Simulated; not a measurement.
# CdGa47N48: results and run times by method

The system is a supercell of composition CdGa47N48 with a charge of +1 per cell. A run at the HSE06 level (96 atoms, 1×1×1 shifted k mesh) needed 2.2 min, on one NVIDIA H100 GPU and 4 threads of an AMD EPYC 7R13 (Zen 3), building on an earlier run.

Cell: 96 atoms, edges of 11.150, 11.150 and 10.487 Å, angles of 90°, 90° and 120°, 11.76 Å³ per atom. Single points with forces, computed with an electronic-structure code. Settings: a 1×1×1 shifted k mesh; spin-polarised; total moment held. Hardware for each run: one NVIDIA H100 GPU and 4 threads of an AMD EPYC 7R13 (Zen 3).
- PBE (plane waves to 420 eV with PAW (an earlier set); started from an earlier run): 6.2 s; gap 0.06 eV, largest force 0.019 eV/Å, net moment 2.00 μB
- r²SCAN (plane waves to 500 eV with PAW (an earlier set)): 12 s; gap 0.10 eV, largest force 0.090 eV/Å, net moment 2.00 μB
- HSE06 (plane waves to 420 eV with PAW (an earlier set); started from an earlier run; also populations, field gradients and analysis of states): 2.2 min; gap 0.46 eV, largest force 0.702 eV/Å, net moment 2.00 μB

No ratio to PBE is drawn for r²SCAN or HSE06, since the runs differ in settings. From PBE to HSE06 the gap goes from 0.06 to 0.46 eV. At one k point in this cell, the results of HSE06 may be off.

Times are wall-clock times, each measured once on a host shared with other jobs, which makes it rough. Other jobs may have used the GPU too. The program was a development build of December 2026, and later builds may differ in speed. With spin, its times can include a search for a lower state. Gaps lie between the cell's highest filled and lowest empty level on the k mesh. Results belong to these settings; their convergence is not shown here.
